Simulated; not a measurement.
The cost of calculations on MnCd2Te3

The system is a crystal of composition MnCd2Te3. A run at the r²SCAN level (6 atoms, 6×6×2 k mesh) finished in 3.8 min, on 1 thread of an Arm Neoverse N1.

Cell: 6 atoms, space group P3m1, edges of 4.603, 4.603 and 11.187 Å, angles of 90°, 90° and 120°, 34.21 Å³ per atom. Single points with forces, stress and populations, run with an electronic-structure code.

Method      Basis                           k mesh   Gap (eV)  Pressure (GPa)  Largest force (eV/Å)  Net moment (μB)  Wall time  Hardware                                        Notes
PBE         PAW, 420 eV                     12×12×4  0.43      0.6             0.165                 5.00             4.1 min    1 thread, Arm Neoverse V2                       spin-polarised
PBEsol+SOC  fully relativistic PAW, 420 eV  12×12×4  0.12      −1.6            0.134                 –                5.8 min    4 threads, Intel Xeon 6975P-C (Granite Rapids)  noncollinear spin; also analysis of states
r²SCAN      PAW, 500 eV                     6×6×2    1.03      −0.1            0.018                 5.00             3.8 min    1 thread, Arm Neoverse N1                       spin-polarised

No ratio to PBE is drawn for r²SCAN, since the runs differ in hardware and settings.

The starting cell is the same as above. Relaxation of cell and atoms, computed with an electronic-structure code. Further output: populations. Settings: plane waves to 500 eV with PAW; a 9×9×4 k mesh; spin-polarised. r²SCAN took 36 min on 1 thread of an Arm Neoverse N1. Result: relaxed volume 34.15 Å³/atom, gap 1.04 eV, net moment 5.00 μB.

The r²SCAN (single point) run was launched with:
    dft run input.yaml --threads 1 --pin off --max-ram 2560MiB --backend cpu --events-out ev --progress --plain --runs-dir out

Each time is the wall time of a single run on a shared host, where other jobs can slow it. The program was a development build of December 2026, and later builds may differ in speed. With spin, its times can include a search for a lower state. Gaps are read on the k mesh, which can miss the band edges. Some runs may not have reached the lowest state. The results hold for the settings shown, and need not be converged.
